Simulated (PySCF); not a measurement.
# The cost of calculations on ErNH2O

ErNH2O has 5 atoms, and is taken here as neutral and with spin multiplicity 1. A run at the B3LYP level (71 basis functions) took 3.0 s in PySCF, on 2 threads of an Arm Neoverse V1, building on an earlier run. Every run below took under ten seconds.

Neighbour distances: Er–O 2.03 Å, Er–N 1.92 Å, O–H 0.96 Å, N–H 1.02 Å. Single points with forces, run with PySCF 2.14.0. Settings: Er lcecp-1-SVP with ECP57, N def2-SVP, H def2-SVP, O def2-SVP (71 functions); density fitting; 11 f electrons in the core, outside the multiplicity; started from an earlier run. Each run used 2 threads of an Arm Neoverse V1.
- M06-L: 4.0 s; energy −169.33277 hartree, HOMO–LUMO gap 2.25 eV, dipole 4.59 D
- TPSS: 4.0 s; energy −169.36314 hartree, HOMO–LUMO gap 1.62 eV, dipole 4.34 D
- B3LYP: 3.0 s; energy −169.36213 hartree, HOMO–LUMO gap 2.63 eV, dipole 4.50 D
- PBE0: 2.5 s; energy −169.19055 hartree, HOMO–LUMO gap 3.14 eV, dipole 4.66 D

No ratio to M06-L is drawn for B3LYP or PBE0, because of a start from an earlier run.

The B3LYP run was launched with `OMP_NUM_THREADS=2 python run.py`.

Each time is the wall time of a single run on a host shared with other jobs, which makes it rough. The results hold for the settings shown, and need not be converged.
